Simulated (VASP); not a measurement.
# What PBE and r²SCAN cost for PrRu2

The system is a crystal of composition PrRu2. A run at the r²SCAN level (3 atoms, 5×5×5 k mesh) took 7.7 min in VASP, with 1 MPI rank on an AMD EPYC (Zen 4). Every run below took under ten minutes.

Cell: 3 atoms, space group R-3m, edges of 4.519 Å, angles of 60°, 21.76 Å³ per atom. Single points with forces and stress, run with VASP 6.6.1. Settings: a 5×5×5 k mesh; no spin polarisation. Hardware for each run: 1 MPI rank on an AMD EPYC (Zen 4).

| Method | Basis | Gap (eV) | Pressure (GPa) | Largest force (eV/Å) | Wall time |
| --- | --- | --- | --- | --- | --- |
| PBE | PAW (Pr, Ru_pv), 600 eV | none | 0.2 | 2.984 | 99 s |
| r²SCAN | PAW (Pr, Ru_pv), 800 eV | none | −2.2 | 2.793 | 7.7 min |

No ratio is drawn from the two times, since the runs differ in settings. The forces show that the atoms are well away from equilibrium. The time of r²SCAN includes a first step with PBE, which took 1.9 min.

Each step of the r²SCAN run was launched with `mpirun -np 1 vasp_std > vasp.out`.

Times are wall-clock times, each measured once on a host shared with other jobs, which makes it rough. Results belong to these settings; their convergence is not shown here.
